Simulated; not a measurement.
# In4P4H14: results and run times by method

In4P4H14 has 22 atoms, and is taken here as neutral and with spin multiplicity 3, which need not be its ground state. A run at the PBE0-D4/def2-TZVP level (432 basis functions) needed 14 s, on one NVIDIA H100 GPU and 2 threads of an AMD EPYC 7R13 (Zen 3).

Neighbour distances: In–P 2.59 to 2.71 Å, In–H 1.73 to 1.74 Å, P–H 1.43 to 1.44 Å. Single points, run with an electronic-structure code. Settings: def2-TZVP (432 functions); unrestricted; no search from other starts; density fitting; core potential. Hardware for each run: one NVIDIA H100 GPU and 2 threads of an AMD EPYC 7R13 (Zen 3).
- PBE-D4 (started from an earlier run): 16 s; energy −2133.70207 hartree
- PBE0-D4: 14 s; energy −2133.81595 hartree

No cost ratio is given, since the runs differ in settings.

The PBE0-D4 run was launched with `dft run in.yaml --threads 2 --pin off --events-out ev --progress --plain --max-ram 32768MiB --backend cuda --devices 0, --max-vram 18GiB`.

Each time is the wall time of a single run on a host shared with other jobs, which makes it rough. Other jobs may have used the GPU too. The times of the program are those of a development build of December 2026. The results hold for the settings shown, and need not be converged.
